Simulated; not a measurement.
# What PBE and CCSD(T) cost for CH6BNOSi

CH6BNOSi (SMILES C[SiH]1NB1O) has 11 atoms, and is taken here as neutral and with spin multiplicity 1. A run at the CCSD(T)/def2-TZVPP level (250 basis functions) needed 62 s, on 4 threads of an Intel Xeon Platinum 8488C (Sapphire Rapids).

Neighbour distances include: Si–N 1.76 Å, Si–C 1.87 Å, B–Si 1.92 Å, B–O 1.35 Å. Single points, computed with an electronic-structure code. Each one ran with 4 threads of an Intel Xeon Platinum 8488C (Sapphire Rapids).

| Method | Basis | Energy (hartree) | Correlation energy (hartree) | HOMO–LUMO gap (eV) | Dipole (D) | Wall time | Notes |
| --- | --- | --- | --- | --- | --- | --- | --- |
| PBE-D4 | def2-TZVPP (250 functions) | −485.81104 | – | 4.95 | 2.26 | 2.0 s | also forces |
| r²SCAN-D4 | def2-TZVPP (250 functions) | −486.06347 | – | 5.58 | 2.29 | 2.9 s | also forces |
| B3LYP-D4 | def2-TZVPP (250 functions) | −486.23777 | – | 6.47 | 2.21 | 3.0 s | also forces |
| PBE0-D4 | def2-TZVPP (250 functions) | −485.85284 | – | 6.92 | – | 2.1 s |  |
| ωB97X-V | def2-TZVPP (250 functions) | −486.08843 | – | 11.15 | – | 4.5 s |  |
| B2PLYP | def2-TZVPP (250 functions) | −485.92054 | – | – | – | 3.8 s | 9 frozen orbitals |
| MP2 | def2-QZVPP (478 functions) | −485.36408 | −0.89692 | – | – | 14 s | 9 frozen orbitals |
| CCSD(T) | def2-TZVPP (250 functions) | −485.35665 | −0.90787 | – | – | 62 s | 9 frozen orbitals |

At the same numerical settings on the same kind of machine, r²SCAN-D4/def2-TZVPP took about 1.4 times as long as PBE-D4/def2-TZVPP, and B3LYP-D4/def2-TZVPP about 1.5 times. No ratio to PBE-D4/def2-TZVPP is drawn for the other higher levels, since the runs differ in settings.

The CCSD(T)/def2-TZVPP run was launched with `dft run in.yaml --threads 4 --pin off --events-out ev --progress --plain --max-ram 10444MiB`.

Times are wall-clock times, each measured once on a shared host, where other jobs can slow it. The program was a development build of December 2026, and later builds may differ in speed. Unless noted, its times include a search for a lower state from other starts. Results belong to these settings; their convergence is not shown here.
